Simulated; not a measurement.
What PBE and CCSD(T) cost for CH2FNO

CH2FNO has 6 atoms, and is taken here with a charge of +1 and with spin multiplicity 2. A run at the CCSD(T)/def2-TZVPP level (152 basis functions) finished in 90 s, on 2 threads of an Arm Neoverse V2.

Neighbour distances include: C–F 1.33 Å, C–O 1.32 Å, C–N 1.25 Å, O–H 0.97 Å. Single points, computed with an electronic-structure code. Settings: unrestricted. Each one ran with 2 threads of an Arm Neoverse V2.

Method     Basis                       Energy (hartree)  Correlation energy (hartree)  Wall time  Notes
PBE-D4     def2-TZVPP (152 functions)  −268.56217        –                             5.5 s
r²SCAN-D4  def2-TZVPP (152 functions)  −268.71166        –                             11 s
B3LYP-D4   def2-TZVPP (152 functions)  −268.83528        –                             5.5 s
PBE0-D4    def2-TZVPP (152 functions)  −268.55451        –                             6.5 s
ωB97M-V    def2-TZVPP (152 functions)  −268.75720        –                             20 s
B2PLYP     def2-TZVPP (152 functions)  −268.65603        –                             6.5 s      4 frozen orbitals
MP2        def2-QZVPP (288 functions)  −268.39031        −0.85259                      26 s       4 frozen orbitals
CCSD(T)    def2-TZVPP (152 functions)  −268.36294        −0.83690                      90 s       4 frozen orbitals

No ratio to PBE-D4/def2-TZVPP is drawn for the higher levels, because of different settings or searches for a lower state.

The CCSD(T)/def2-TZVPP run was launched with:
    dft run in.yaml --threads 2 --pin off --events-out ev --progress --plain --max-ram 4352MiB

Times are wall-clock times, each measured once on a shared host, where other jobs can slow it. The times of the program are those of a development build of December 2026. Unless noted, its times include a search for a lower state from other starts. The results hold for the settings shown, and need not be converged.
